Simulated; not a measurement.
# Ti36O71 at 3 levels of theory: results, times and hardware

The system is a supercell of composition Ti36O71. A run at the HSE06 level (107 atoms, 1×1×1 k mesh) finished in 69 s, on one NVIDIA H100 GPU and 4 threads of an AMD EPYC 7R13 (Zen 3). Every run below took under five minutes.

Cell: 107 atoms, edges of 11.311, 11.311 and 9.548 Å, angles of 90°, 11.42 Å³ per atom. Single points with forces, populations and analysis of states, computed with an electronic-structure code. Settings: no spin polarisation. Each run used one NVIDIA H100 GPU and 4 threads of an AMD EPYC 7R13 (Zen 3).

| Method | Basis | k mesh | Gap (eV) | Largest force (eV/Å) | Wall time | Notes |
| --- | --- | --- | --- | --- | --- | --- |
| PBE | PAW, 420 eV | 1×1×1 shifted | 0.14 | 0.154 | 12 s | symmetry off |
| r²SCAN | PAW, 500 eV | 1×1×1 shifted | 0.14 | 0.113 | 14 s | symmetry off |
| HSE06 | PAW, 420 eV | 1×1×1 | 0.49 | 0.229 | 69 s |  |

No ratio to PBE is drawn for r²SCAN or HSE06, since the runs differ in settings. At one k point in this cell, the results of HSE06 may be off.

The HSE06 run was launched with `dft run in.yaml --threads 4 --pin off --max-ram 42750MiB --runs-dir r --events-out ev --progress --plain --backend cuda --devices 0, --max-vram 37GiB`.

Times are wall-clock times, each measured once on a shared host, where other jobs can slow it. Other jobs may have used the GPU too. The times of the program are those of a development build of December 2026. Gaps lie between the cell's highest filled and lowest empty level on the k mesh. Results belong to these settings; their convergence is not shown here.
